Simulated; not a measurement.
# What HF and r²SCAN cost for Al2SnH2O

Al2SnH2O has 6 atoms, and is taken here as neutral and with spin multiplicity 1. A run at the r²SCAN-D4/def2-SVP level (86 basis functions) finished in 4.5 s, on 1 thread of an Arm Neoverse V1. Every run below took under ten seconds.

Neighbour distances: Al–Sn 2.53 Å, Al–O 1.67 to 1.72 Å, Sn–H 1.81 Å, Al–H 1.60 Å. Single points, run with an electronic-structure code. Each one ran with 1 thread of an Arm Neoverse V1.

| Method | Basis | Energy (hartree) | Wall time | Notes |
| --- | --- | --- | --- | --- |
| r²SCAN-D4 | def2-SVP (86 functions) | −775.36864 | 4.5 s | no search from other starts; core potential |
| HF | STO-3G (52 functions) | −6516.14527 | 1.3 s |  |

No ratio is drawn from the two times, since the runs differ in settings.

The r²SCAN-D4/def2-SVP run was launched with `dft run input.yaml --threads 1 --pin off --max-ram 2610MiB --events-out events.jsonl --progress --plain --runs-dir runs`.

Times are wall-clock times, each measured once on a shared host, where other jobs can slow it. The times of the program are those of a development build of December 2026. Unless noted, its times include a search for a lower state from other starts. The results hold for the settings shown, and need not be converged.
